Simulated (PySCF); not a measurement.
# What PBE and B2PLYP cost for C3H9NSi

C3H9NSi has 14 atoms, and is taken here with a charge of +1 and with spin multiplicity 2. A run at the B2PLYP/cc-pVDZ level (119 basis functions) took 1.9 min in PySCF, on 1 thread of an Arm Neoverse V1.

Neighbour distances: Si–N 1.72 Å, Si–C 1.91 Å, C–N 1.44 to 1.45 Å, C–H 1.09 to 1.10 Å. Single points, computed with PySCF 2.14.0. Settings: cc-pVDZ (119 functions); unrestricted.
- PBE: 86 s on 1 thread of an Intel Xeon Platinum 8259CL (Cascade Lake); energy −463.28762 hartree
- r²SCAN: 3.2 min on 1 thread of an Intel Xeon Platinum 8259CL (Cascade Lake); energy −463.54373 hartree
- B3LYP: 1.9 min on 1 thread of an Arm Neoverse V1; energy −463.69387 hartree
- BHLYP: 1.9 min on 1 thread of an Arm Neoverse V1; energy −463.56058 hartree
- PBE0: 1.9 min on 1 thread of an Arm Neoverse V1; energy −463.34231 hartree
- B2PLYP (9 frozen orbitals): 1.9 min on 1 thread of an Arm Neoverse V1; energy −463.34715 hartree

With matching settings and hardware, r²SCAN took about 2.2 times as long as PBE. No ratio to PBE is drawn for the other higher levels, since the runs differ in hardware and settings.

The B2PLYP run was launched with `OMP_NUM_THREADS=1 python run.py`.

Each time is the wall time of a single run on a shared host, where other jobs can slow it. The results hold for the settings shown, and need not be converged.
